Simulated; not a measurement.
# The cost of calculations on C5H6Cl2O

C5H6Cl2O (SMILES CC(=O)C(Cl)=C(C)Cl) has 14 atoms, and is taken here as neutral and with spin multiplicity 1. A run at the CCSD(T)/def2-SVP level (150 basis functions) took 50 s, on 4 threads of an Arm Neoverse V1. Every run below took under a minute.

Neighbour distances: C–Cl 1.74 to 1.77 Å, C–O 1.21 Å, C–C 1.36 to 1.52 Å, C–H 1.09 to 1.10 Å. Single points, computed with an electronic-structure code. Each run used 4 threads of an Arm Neoverse V1.

| Method | Basis | Energy (hartree) | Correlation energy (hartree) | Wall time | Notes |
| --- | --- | --- | --- | --- | --- |
| MP2 | def2-TZVPP (354 functions) | −1188.21818 | −1.43023 | 16 s | 16 frozen orbitals |
| CCSD(T) | def2-SVP (150 functions) | −1187.40099 | −1.23317 | 50 s | 16 frozen orbitals |

No cost ratio is given, since the runs differ in settings.

Another geometry was used too. Neighbour distances: C–Cl 1.71 to 1.74 Å, C–O 1.21 Å, C–C 1.35 to 1.50 Å, C–H 1.09 Å. Single point, computed with an electronic-structure code. Settings: def2-SVP (150 functions); no search from other starts. r²SCAN-D4 took 3.0 s on 4 threads of an Arm Neoverse V1. Result: energy −1189.04903 hartree.

The CCSD(T)/def2-SVP run was launched with `dft run input.yaml --threads 4 --pin off --max-ram 7830MiB --events-out events.jsonl --progress --plain --runs-dir runs`.

Times are wall-clock times, each measured once on a host shared with other jobs, which makes it rough. The program was a development build of December 2026, and later builds may differ in speed. Unless noted, its times include a search for a lower state from other starts. Results belong to these settings; their convergence is not shown here.
